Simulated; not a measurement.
What r²SCAN and CCSD(T) cost for C2H6AlLi

C2H6AlLi (SMILES [Li][AlH][CH2]C) has 10 atoms, and is taken here as neutral and with spin multiplicity 1. A run at the CCSD(T)/def2-TZVP level (149 basis functions) finished in 17 s, on 2 threads of an Arm Neoverse V2. Every run below took under a minute.

Neighbour distances include: Al–C 2.00 Å, Li–Al 2.68 Å, C–C 1.53 Å, Al–H 1.63 Å. Single points, computed with an electronic-structure code. Each run used 2 threads of an Arm Neoverse V2.

Method   Basis                       Energy (hartree)  Correlation energy (hartree)  HOMO–LUMO gap (eV)  Dipole (D)  Wall time  Notes
PBE0     def2-TZVPD (188 functions)  −329.53895        –                             3.40                6.00        5.4 s      also forces
CCSD(T)  def2-TZVP (149 functions)   −329.12451        −0.52640                      –                   –           17 s       7 frozen orbitals

No cost ratio is given, since the runs differ in settings.

Another geometry was used too. Neighbour distances include: Al–C 2.04 Å, Li–Al 2.49 Å, C–C 1.54 Å, Al–H 1.61 Å. Single point, computed with an electronic-structure code. Settings: def2-SVP (85 functions); no search from other starts. r²SCAN-D4 took 1.5 s on 2 threads of an Arm Neoverse V2. Result: energy −329.49807 hartree.

The CCSD(T)/def2-TZVP run was launched with:
    dft run input.yaml --threads 2 --pin off --max-ram 4350MiB --events-out events.jsonl --progress --plain --runs-dir runs

Each time is the wall time of a single run on a host shared with other jobs, which makes it rough. The times of the program are those of a development build of December 2026. Unless noted, its times include a search for a lower state from other starts. Results belong to these settings; their convergence is not shown here.
